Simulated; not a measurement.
# Ag8Br3Cl5 at 2 levels of theory: results, times and hardware

The system is a periodic cell of composition Ag8Br3Cl5. A run at the HSE06 level (64 atoms, 1×1×1 k mesh) finished in 26 s, on one NVIDIA GB200 GPU and 8 threads of an Arm Neoverse V2.

Cell: 64 atoms, space group P1, edges of 11.075 Å, angles of 90°, 21.22 Å³ per atom. Single point with forces, populations and analysis of states, run with an electronic-structure code. Settings: plane waves to 420 eV with PAW; a 1×1×1 k mesh; no spin polarisation. HSE06 took 26 s on one NVIDIA GB200 GPU and 8 threads of an Arm Neoverse V2. Result: gap 2.05 eV, largest force 0.043 eV/Å.

Starting cell: 64 atoms, space group P1, edges of 11.068 Å, angles of 90°, 21.19 Å³ per atom. Relaxation of the atoms and part of the cell, computed with an electronic-structure code. Further output: populations. Settings: plane waves to 420 eV with PAW; a 1×1×1 shifted k mesh; no spin polarisation; symmetry off. PBEsol took 5.3 s on one NVIDIA GB200 GPU and 8 threads of an Arm Neoverse V2. Result: relaxed volume 21.22 Å³/atom, gap 1.60 eV.

The HSE06 run was launched with `dft run in.yaml --threads 8 --pin off --max-ram 118750MiB --runs-dir r --events-out ev --progress --plain --backend cuda --devices 0, --max-vram 170GiB`.

Times are wall-clock times, each measured once on a host shared with other jobs, which makes it rough. Other jobs may have used the GPU too. The program was a development build of December 2026, and later builds may differ in speed. Gaps are read on the k mesh, which can miss the band edges. Results belong to these settings; their convergence is not shown here.
